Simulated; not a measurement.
# CH3F3SSn: results and run times by method

CH3F3SSn has 9 atoms, and is taken here as neutral and with spin multiplicity 1. A run at the r²SCAN-D4/def2-SVP level (115 basis functions) finished in 1.9 s, on 2 threads of an AMD EPYC 9B14 (Zen 4).

Neighbour distances: Sn–F 2.13 to 2.34 Å, C–S 1.61 Å, S–H 1.35 Å, C–H 1.08 Å. No bond of normal length joins CH3S and SnF3, which come within 1.82 Å. Single points, run with an electronic-structure code. Hardware for each run: 2 threads of an AMD EPYC 9B14 (Zen 4).

| Method | Basis | Energy (hartree) | HOMO–LUMO gap (eV) | Wall time | Notes |
| --- | --- | --- | --- | --- | --- |
| r²SCAN-D4 | def2-SVP (115 functions) | −951.47185 | 2.73 | 1.9 s | no search from other starts; core potential |
| HF | STO-3G (59 functions) | −6689.45519 | – | 0.67 s |  |

No ratio is drawn from the two times, since the runs differ in settings.

The r²SCAN-D4/def2-SVP run was launched with `dft run input.yaml --threads 2 --pin off --max-ram 5220MiB --events-out events.jsonl --progress --plain --runs-dir runs`.

Each time is the wall time of a single run on a host shared with other jobs, which makes it rough. The times of the program are those of a development build of December 2026. Unless noted, its times include a search for a lower state from other starts. Results belong to these settings; their convergence is not shown here.
